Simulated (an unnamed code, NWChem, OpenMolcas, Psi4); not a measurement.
How long does CCSD(T) take for MgNH2F?

MgNH2F (SMILES [NH2][Mg][F]) has 5 atoms, and is taken here as neutral and with spin multiplicity 1. A run at the CCSD(T)/def2-TZVP level (106 basis functions) needed 30 s in the unnamed code, on 1 thread of an Arm Neoverse V2.

Neighbour distances: Mg–F 1.76 Å, Mg–N 1.88 Å, N–H 1.01 Å. Single points, run with the unnamed code. Settings: def2-TZVP (106 functions). Hardware for each run: 1 thread of an Arm Neoverse V2.

Method   Energy (hartree)  Correlation energy (hartree)  HOMO–LUMO gap (eV)  Wall time  Notes
BLYP     −356.01647        –                             3.16                4.2 s
PBE      −355.74332        –                             3.30                3.9 s
r²SCAN   −355.93247        –                             4.06                7.5 s
HF       −354.81238        –                             10.84               1.8 s
B3LYP    −356.05720        –                             4.83                4.5 s
PBE0     −355.76260        –                             5.39                4.5 s
MP2      −355.48347        −0.67110                      –                   2.1 s      3 frozen orbitals
CCSD(T)  −355.51203        −0.69966                      –                   30 s       3 frozen orbitals

On like hardware and at like settings, r²SCAN took about 1.9 times as long as PBE, B3LYP about 1.2 times and MP2 about 0.54 times. A ratio under one can come from fewer iterations or a quieter host. No ratio to PBE is drawn for PBE0 or CCSD(T), since the runs differ in settings. MP2 gives 96 % of the correlation energy of CCSD(T).

The geometry is the same as above. Single points, computed with NWChem 7.3.0.

Method       Basis                          Energy (hartree)  Correlation energy (hartree)  HOMO–LUMO gap (eV)  Dipole (D)  Hardware                                               Notes
PBE          def2-SVP (56 functions)        −355.47807        –                             –                   2.37        1 thread, Intel Xeon Platinum 8488C (Sapphire Rapids)  also forces
TPSS-D3(BJ)  pcseg-1 (48 functions)         −355.93072        –                             –                   2.02        1 thread, Intel Xeon 6975P-C (Granite Rapids)
B97-2        jorge-TZP-DKH (130 functions)  −356.40531        –                             5.33                2.14        1 thread, Intel Xeon Platinum 8581C (Emerald Rapids)   sfX2C
MP2          pcseg-1 (48 functions)         −355.05811        −0.39144                      –                   –           1 thread, Intel Xeon Platinum 8581C (Emerald Rapids)   3 frozen orbitals

No ratio to PBE/def2-SVP is drawn for TPSS-D3(BJ)/pcseg-1, B97-2/jorge-TZP-DKH or MP2/pcseg-1, since the runs differ in hardware and settings.

The geometry is the same as above. Single points, run with Psi4 1.11.

Method   Basis                     Energy (hartree)  Correlation energy (hartree)  HOMO–LUMO gap (eV)  Dipole (D)  Hardware                                               Notes
BP86     6-311+G** (86 functions)  −356.02868        –                             3.47                2.16        1 thread, Intel Xeon Platinum 8259CL (Cascade Lake)
PBE0     def2-SVP (56 functions)   −355.49952        –                             5.35                2.39        1 thread, Intel Xeon Platinum 8488C (Sapphire Rapids)
MP2      cc-pVDZ (56 functions)    −355.14861        −0.40209                      –                   –           1 thread, Intel Xeon Platinum 8259CL (Cascade Lake)    3 frozen orbitals
CCSD(T)  6-31G* (50 functions)     −355.11145        −0.39338                      –                   –           1 thread, Intel Xeon Platinum 8488C (Sapphire Rapids)  3 frozen orbitals

No ratio to BP86/6-311+G** is drawn for PBE0/def2-SVP, MP2/cc-pVDZ or CCSD(T)/6-31G*, since the runs differ in hardware or settings. A busy host probably lengthened the run of CCSD(T)/6-31G*.

The geometry is the same as above. Single points, computed with OpenMolcas 26.06. Each run used 1 thread of an Arm Neoverse V1.

Method   Basis                     Energy (hartree)  Correlation energy (hartree)  HOMO–LUMO gap (eV)  Dipole (D)  Notes
BP86     6-311+G** (86 functions)  −356.02867        –                             3.47                2.16        also forces
HF       def2-SVP (56 functions)   −354.54856        –                             10.84               2.40        also forces
PBE0     def2-SVP (56 functions)   −355.49952        –                             5.35                2.39        also forces
MP2      cc-pVDZ (56 functions)    −355.14861        −0.40209                      –                   –           3 frozen orbitals
CCSD(T)  6-31G* (50 functions)     −355.11145        −0.39338                      –                   –           3 frozen orbitals

No ratio to BP86/6-311+G** is drawn for PBE0/def2-SVP, MP2/cc-pVDZ or CCSD(T)/6-31G*, since the runs differ in settings.

The CCSD(T)/def2-TZVP run was launched with:
    dft run input.yaml --threads 1 --pin off --max-ram 2610MiB --events-out events.jsonl --progress --plain --runs-dir runs

Each time is the wall time of a single run on a shared host, where other jobs can slow it. The times of the unnamed code are those of a development build of December 2026. Unless noted, its times include a search for a lower state from other starts. The results hold for the settings shown, and need not be converged.
